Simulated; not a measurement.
# The cost of calculations on MgUB2O7

The system is a periodic cell of composition MgUB2O7. A run at the r²SCAN level (44 atoms, 3×3×3 k mesh) finished in 5.6 min, on 1 thread of an Intel Xeon Platinum 8375C (Ice Lake). Every run below took under ten minutes.

Starting cell: 44 atoms, space group Pbcm, edges of 7.315, 9.747 and 7.911 Å, angles of 90°, 12.82 Å³ per atom. Relaxation of the atoms, computed with an electronic-structure code. Further output: populations, fields on a grid and field gradients. Settings: plane waves to 420 eV with PAW; a 3×3×3 k mesh; no spin polarisation. PBE took 5.2 min on 1 thread of an Intel Xeon Platinum 8375C (Ice Lake). Result: gap 2.30 eV.

Cell: 44 atoms, space group Pbcm, edges of 7.315, 9.747 and 7.911 Å, angles of 90°, 12.82 Å³ per atom. Single point with forces, stress, populations and field gradients, computed with an electronic-structure code. Settings: plane waves to 500 eV with PAW; a 3×3×3 k mesh; no spin polarisation. r²SCAN took 5.6 min on 1 thread of an Intel Xeon Platinum 8375C (Ice Lake). Result: gap 2.57 eV, pressure −0.3 GPa, largest force 0.492 eV/Å.

The r²SCAN run was launched with `dft run input.yaml --threads 1 --pin off --max-ram 3072MiB --backend cpu --events-out ev --progress --plain --runs-dir out`.

Times are wall-clock times, each measured once on a host shared with other jobs, which makes it rough. The times of the program are those of a development build of December 2026. Gaps are read on the k mesh, which can miss the band edges. The results hold for the settings shown, and need not be converged.
